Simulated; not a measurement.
# CH7AlBO: results and run times by method

CH7AlBO has 11 atoms, and is taken here with a charge of +1 and with spin multiplicity 1. A run at the r²SCAN-D4/def2-SVP level (95 basis functions) needed 1.6 s, on 2 threads of an Arm Neoverse V1.

Neighbour distances include: Al–O 1.70 Å, Al–C 1.95 Å, Al–B 2.31 Å, B–O 1.65 Å. Single points, computed with an electronic-structure code. Each one ran with 2 threads of an Arm Neoverse V1.

| Method | Basis | Energy (hartree) | Wall time | Notes |
| --- | --- | --- | --- | --- |
| r²SCAN-D4 | def2-SVP (95 functions) | −384.30181 | 1.6 s | no search from other starts |
| HF | STO-3G (31 functions) | −378.61890 | 0.12 s |  |

No cost ratio is given, since the runs differ in settings.

The r²SCAN-D4/def2-SVP run was launched with `dft run input.yaml --threads 2 --pin off --max-ram 4350MiB --events-out events.jsonl --progress --plain --runs-dir runs`.

Each time is the wall time of a single run on a host shared with other jobs, which makes it rough. The program was a development build of December 2026, and later builds may differ in speed. Unless noted, its times include a search for a lower state from other starts. The results hold for the settings shown, and need not be converged.
